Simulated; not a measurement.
# C5H3FOS at 3 levels of theory: results, times and hardware

C5H3FOS (SMILES O=Cc1cscc1F) has 11 atoms, and is taken here as neutral and with spin multiplicity 1. A run at the CCSD(T)/def2-SVP level (131 basis functions) took 41 s, on 2 threads of an Arm Neoverse V2. Every run below took under a minute.

Neighbour distances include: C–S 1.72 to 1.74 Å, C–F 1.33 Å, C–O 1.21 Å, C–C 1.37 to 1.47 Å. Single points, run with an electronic-structure code. Each run used 2 threads of an Arm Neoverse V2.

| Method | Basis | Energy (hartree) | Correlation energy (hartree) | Wall time | Notes |
| --- | --- | --- | --- | --- | --- |
| MP2 | def2-TZVPP (301 functions) | −764.46216 | −1.42345 | 15 s | 12 frozen orbitals |
| CCSD(T) | def2-SVP (131 functions) | −763.68270 | −1.21445 | 41 s | 12 frozen orbitals |

No cost ratio is given, since the runs differ in settings.

Another geometry was used too. Neighbour distances include: C–S 1.70 to 1.72 Å, C–F 1.34 Å, C–O 1.20 Å, C–C 1.36 to 1.46 Å. Single point, run with an electronic-structure code. Settings: def2-SVP (131 functions); no search from other starts. r²SCAN-D4 took 2.0 s on 4 threads of an Arm Neoverse V1. Result: energy −764.95286 hartree.

The CCSD(T)/def2-SVP run was launched with `dft run input.yaml --threads 2 --pin off --max-ram 5220MiB --events-out events.jsonl --progress --plain --runs-dir runs`.

Each time is the wall time of a single run on a host shared with other jobs, which makes it rough. The program was a development build of December 2026, and later builds may differ in speed. Unless noted, its times include a search for a lower state from other starts. Results belong to these settings; their convergence is not shown here.
